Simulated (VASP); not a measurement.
SrRhB: results and run times by method

The system is a periodic cell of composition SrRhB. A run at the PBE0 level (3 atoms, 5×5×2 k mesh) needed 6.1 min in VASP, with 1 MPI rank on an Intel Xeon.

Cell: 3 atoms, edges of 3.068, 3.068 and 6.608 Å, angles of 90°, 90° and 120°, 17.95 Å³ per atom. Single points with forces and stress, computed with VASP 6.6.1. Settings: a 16×16×7 k mesh; no spin polarisation.

Method  Basis                          Gap (eV)  Pressure (GPa)  Largest force (eV/Å)  Wall time  Hardware                      Notes
PBE     PAW (B, Rh_pv, Sr_sv), 500 eV  none      36.6            6.321                 6.8 min    1 MPI rank, Intel Xeon
r²SCAN  PAW (B, Rh_pv, Sr_sv), 550 eV  none      35.1            6.386                 45 min     1 MPI rank, AMD EPYC (Zen 5)  also fields on a grid

No cost ratio is given, since the runs differ in hardware and settings. The forces show that the atoms are well away from equilibrium. The time of r²SCAN includes a first step with PBE, which took 10 min.

Another cell: 3 atoms, space group P-6m2, edges of 3.068, 3.068 and 6.608 Å, angles of 90°, 90° and 120°, 17.95 Å³ per atom. Single point with forces, stress and fields on a grid, run with VASP 6.6.1. Settings: plane waves to 420 eV with PAW (B, Rh_pv, Sr_sv); a 5×5×2 k mesh; no spin polarisation. PBE0 took 6.1 min with 1 MPI rank on an Intel Xeon. Result: no gap, pressure 30.9 GPa.

The time of PBE0 includes a first step with PBE, which took 8.0 s.

Each step of the PBE0 run was launched with:
    mpirun -np 1 vasp_std > vasp.out

Times are wall-clock times, each measured once on a host shared with other jobs, which makes it rough. The 5×5×2 mesh is coarse, and a denser one would cost more. Results belong to these settings; their convergence is not shown here.
